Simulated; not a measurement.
Timings for La2H8O7: PBE and PBE0

La2H8O7 has 17 atoms, and is taken here as neutral and with spin multiplicity 3, which need not be its ground state. A run at the PBE0-D4/def2-TZVP level (345 basis functions) took 78 s, on 4 threads of an Arm Neoverse V2.

Neighbour distances: La–La 3.48 Å, La–O 2.21 to 2.64 Å, La–H 2.62 to 2.63 Å, O–H 0.97 to 1.00 Å. Single points, computed with an electronic-structure code. Settings: def2-TZVP (345 functions); unrestricted; no search from other starts; core potential. Hardware for each run: 4 threads of an Arm Neoverse V2.

Method   Energy (hartree)  Wall time  Notes
PBE-D4   −594.56448        43 s       started from an earlier run
PBE0-D4  −594.46737        78 s

No cost ratio is given, since the runs differ in settings.

The PBE0-D4 run was launched with:
    dft run in.yaml --threads 4 --pin off --events-out ev --progress --plain --max-ram 4787MiB

Times are wall-clock times, each measured once on a shared host, where other jobs can slow it. The program was a development build of December 2026, and later builds may differ in speed. The results hold for the settings shown, and need not be converged.
